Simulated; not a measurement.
# The cost of calculations on NaThSe2

The system is a crystal of composition NaThSe2. A run at the r²SCAN level (4 atoms, 10×10×10 k mesh) finished in 38 s, on 2 threads of an Intel Xeon Platinum 8375C (Ice Lake). Every run below took under a minute.

Cell: 4 atoms, space group R-3m, edges of 7.660 Å, angles of 31.4°, 27.05 Å³ per atom. Single points with forces, stress and populations, run with an electronic-structure code. Settings: a 10×10×10 k mesh; no spin polarisation. Each run used 2 threads of an Intel Xeon Platinum 8375C (Ice Lake).

| Method | Basis | Gap (eV) | Pressure (GPa) | Largest force (eV/Å) | Wall time | Notes |
| --- | --- | --- | --- | --- | --- | --- |
| LDA | PAW, 420 eV | none | −3.9 | 0.268 | 14 s |  |
| PBEsol | PAW, 420 eV | none | −2.3 | 0.208 | 14 s |  |
| r²SCAN | PAW, 500 eV | none | −0.4 | 0.011 | 38 s | also fields on a grid |

No ratio to LDA is drawn for r²SCAN, since the runs differ in settings.

The r²SCAN run was launched with `dft run input.yaml --threads 2 --pin off --max-ram 3072MiB --backend cpu --events-out ev --progress --plain --runs-dir out`.

Times are wall-clock times, each measured once on a shared host, where other jobs can slow it. The times of the program are those of a development build of December 2026. Results belong to these settings; their convergence is not shown here.
